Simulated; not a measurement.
# What LDA and CCSD(T) cost for C2H3FIN

C2H3FIN (SMILES CN=C(F)I) has 8 atoms, and is taken here as neutral and with spin multiplicity 1. A run at the CCSD(T)/def2-TZVPP level (216 basis functions) took 1.8 min, on 4 threads of an AMD EPYC 7B13 (Zen 3). Every run below took under five minutes.

Neighbour distances: C–I 2.08 Å, C–F 1.34 Å, C–N 1.23 to 1.45 Å, C–H 1.09 Å. Single points, computed with an electronic-structure code. Settings: core potential. Each run used 4 threads of an AMD EPYC 7B13 (Zen 3).

| Method | Basis | Energy (hartree) | Correlation energy (hartree) | HOMO–LUMO gap (eV) | Dipole (D) | Wall time | Notes |
| --- | --- | --- | --- | --- | --- | --- | --- |
| LDA | def2-TZVPP (216 functions) | −528.18777 | – | 4.41 | – | 0.90 s |  |
| BLYP-D4 | def2-TZVPP (216 functions) | −530.29968 | – | 4.38 | – | 1.3 s |  |
| B97M-V | def2-TZVPP (216 functions) | −530.33135 | – | 5.09 | – | 4.7 s |  |
| r²SCAN-D4 | def2-TZVPP (216 functions) | −530.39207 | – | 4.95 | 1.14 | 2.9 s | also forces |
| HSE06-D4 | def2-TZVPP (216 functions) | −530.14465 | – | 5.86 | – | 2.1 s |  |
| LC-ωPBE | def2-TZVPP (216 functions) | −530.28098 | – | 11.53 | – | 1.8 s |  |
| PBE0-D4 | def2-TZVPP (216 functions) | −530.15747 | – | 6.64 | – | 1.9 s |  |
| B2PLYP | def2-TZVPP (216 functions) | −530.05954 | – | – | – | 3.9 s | 8 frozen orbitals |
| MP2 | def2-QZVPP (400 functions) | −529.60659 | −1.50319 | – | – | 12 s | 8 frozen orbitals |
| RPA@PBE | def2-TZVPP (216 functions) | −529.85436 | −1.82235 | – | – | 4.1 s | 8 frozen orbitals |
| CCSD(T) | def2-TZVPP (216 functions) | −529.39435 | −1.30255 | – | – | 1.8 min | 8 frozen orbitals |

At the same numerical settings on the same kind of machine, B2PLYP/def2-TZVPP took about 3.0 times as long as BLYP-D4/def2-TZVPP, RPA@PBE/def2-TZVPP about 3.1 times and CCSD(T)/def2-TZVPP about 82 times. No ratio to BLYP-D4/def2-TZVPP is drawn for r²SCAN-D4/def2-TZVPP or MP2/def2-QZVPP, since the runs differ in settings.

The CCSD(T)/def2-TZVPP run was launched with `dft run in.yaml --threads 4 --pin off --events-out ev --progress --plain --max-ram 10444MiB`.

Each time is the wall time of a single run on a shared host, where other jobs can slow it. The times of the program are those of a development build of December 2026. Unless noted, its times include a search for a lower state from other starts. The results hold for the settings shown, and need not be converged.
